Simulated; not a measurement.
# Timings for C2H7As: PBE, CCSD(T) and more

C2H7As (SMILES C[AsH]C) has 10 atoms, and is taken here as neutral and with spin multiplicity 3, which need not be its ground state. A run at the CCSD(T)/def2-SVP level (95 basis functions) finished in 3.1 min, on 1 thread of an Arm Neoverse V2.

Neighbour distances: C–As 1.97 Å, As–H 1.53 Å, C–H 1.09 Å. Single points, computed with an electronic-structure code. Settings: def2-SVP (95 functions); unrestricted. Each run used 1 thread of an Arm Neoverse V2.

| Method | Energy (hartree) | Correlation energy (hartree) | Wall time | Notes |
| --- | --- | --- | --- | --- |
| PBE | −2315.29934 | – | 26 s |  |
| SVWN5 | −2311.68955 | – | 13 s |  |
| r²SCAN | −2315.69977 | – | 3.1 min |  |
| HF | −2313.47544 | – | 20 s |  |
| B3LYP | −2315.79915 | – | 41 s |  |
| PBE0 | −2315.38450 | – | 41 s |  |
| ωB97X | −2315.76086 | – | 3.4 min |  |
| B2PLYP | −2315.26076 | – | 41 s | 11 frozen orbitals |
| MP2 | −2313.99380 | −0.51836 | 13 s | 11 frozen orbitals |
| RPA@PBE | −2314.30108 | −0.86461 | 59 s | 11 frozen orbitals |
| CCSD(T) | −2314.05048 | −0.57503 | 3.1 min | 11 frozen orbitals |

No ratio to PBE is drawn for the higher levels, because of different settings or searches for a lower state. MP2 gives 90 % of the correlation energy of CCSD(T).

The CCSD(T) run was launched with `dft run run.yaml --threads 1 --pin off --max-ram 2610MiB --events-out events.jsonl --progress --plain --runs-dir runs`.

Each time is the wall time of a single run on a shared host, where other jobs can slow it. The times of the program are those of a development build of December 2026. Unless noted, its times include a search for a lower state from other starts. The results hold for the settings shown, and need not be converged.
